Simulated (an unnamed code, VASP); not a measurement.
# ZnCAs2 at 2 levels of theory: results, times and hardware

The system is a crystal of composition ZnCAs2. A relaxation of cell and atoms at the r²SCAN+rVV10 level (8 atoms, 6×4×4 k mesh) needed 1.8 h in VASP, with 1 MPI rank on an Intel Xeon.

Starting cell: 8 atoms, space group Pmn2_1, edges of 3.516, 6.596 and 5.749 Å, angles of 90°, 16.67 Å³ per atom. Relaxation of cell and atoms, computed with VASP 6.6.1. Settings: plane waves to 660 eV with PAW (As, C, Zn); a 6×4×4 k mesh; no spin polarisation. r²SCAN+rVV10 took 1.8 h with 1 MPI rank on an Intel Xeon. Result: relaxed volume 16.81 Å³/atom, no gap.

The time of r²SCAN+rVV10 includes a first relaxation with PBE, which took 22 min.

Starting cell: 8 atoms, space group Pmn2_1, edges of 3.494, 6.051 and 5.705 Å, angles of 90°, 15.08 Å³ per atom. Relaxation of cell and atoms, computed with the unnamed code. Settings: plane waves to 420 eV with PAW; a 6×4×4 k mesh; no spin polarisation; PBEsol. Result: relaxed volume 16.67 Å³/atom, no gap.

Each step of the r²SCAN+rVV10 run was launched with `mpirun -np 1 vasp_std > vasp.out`.

Each time is the wall time of a single run on a host shared with other jobs, which makes it rough. Results belong to these settings; their convergence is not shown here.
